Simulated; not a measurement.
# SnI2F2 at 2 levels of theory: results, times and hardware

SnI2F2 has 5 atoms, and is taken here as neutral and with spin multiplicity 3, which need not be its ground state. A run at the CCSD(T)/def2-SVP level (106 basis functions) needed 2.2 min, on 2 threads of an Arm Neoverse V2. Every run below took under five minutes.

Neighbour distances: I–I 3.30 Å, Sn–I 2.86 to 3.07 Å, Sn–F 1.94 to 1.95 Å. Single points, computed with an electronic-structure code. Settings: unrestricted; core potential. Each run used 2 threads of an Arm Neoverse V2.
- MP2 (def2-TZVPP, 212 functions; 14 frozen orbitals): 35 s; energy −1007.50834 hartree, correlation energy −1.79094 hartree
- CCSD(T) (def2-SVP, 106 functions; 14 frozen orbitals): 2.2 min; energy −1006.16436 hartree, correlation energy −0.73951 hartree

No cost ratio is given, since the runs differ in settings.

The CCSD(T)/def2-SVP run was launched with `dft run input.yaml --threads 2 --pin off --max-ram 5220MiB --events-out events.jsonl --progress --plain --runs-dir runs`.

Times are wall-clock times, each measured once on a shared host, where other jobs can slow it. The times of the program are those of a development build of December 2026. Unless noted, its times include a search for a lower state from other starts. Results belong to these settings; their convergence is not shown here.
